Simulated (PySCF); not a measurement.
# The cost of calculations on C6H13PSi

C6H13PSi (SMILES [H]P=C(C=C)[Si](C)(C)C) has 21 atoms, and is taken here as neutral and with spin multiplicity 1. An NMR calculation at the PBE0/pcSseg-1 level (215 basis functions) took 65 s in PySCF, on 1 thread of an Arm Neoverse N1. Every run below took under five minutes.

Neighbour distances include: C–P 1.69 Å, Si–C 1.88 to 1.91 Å, C–C 1.34 to 1.46 Å, P–H 1.44 Å. NMR calculations, run with PySCF 2.14.0 (with in-house routines). Settings: pcSseg-1 (215 functions); density fitting. Each run used 1 thread of an Arm Neoverse N1.
- PBE0 (continuum solvent, dimethylsulfoxide): 65 s; mean C shielding 99.0 ppm, mean H shielding 29.02 ppm, HOMO–LUMO gap 4.57 eV
- ωB97X-D: 85 s; mean C shielding 98.9 ppm, mean H shielding 29.25 ppm, HOMO–LUMO gap 7.92 eV

No ratio is drawn from the two times, since the runs differ in settings.

Times are wall-clock times, each measured once on a host shared with other jobs, which makes it rough. The results hold for the settings shown, and need not be converged.
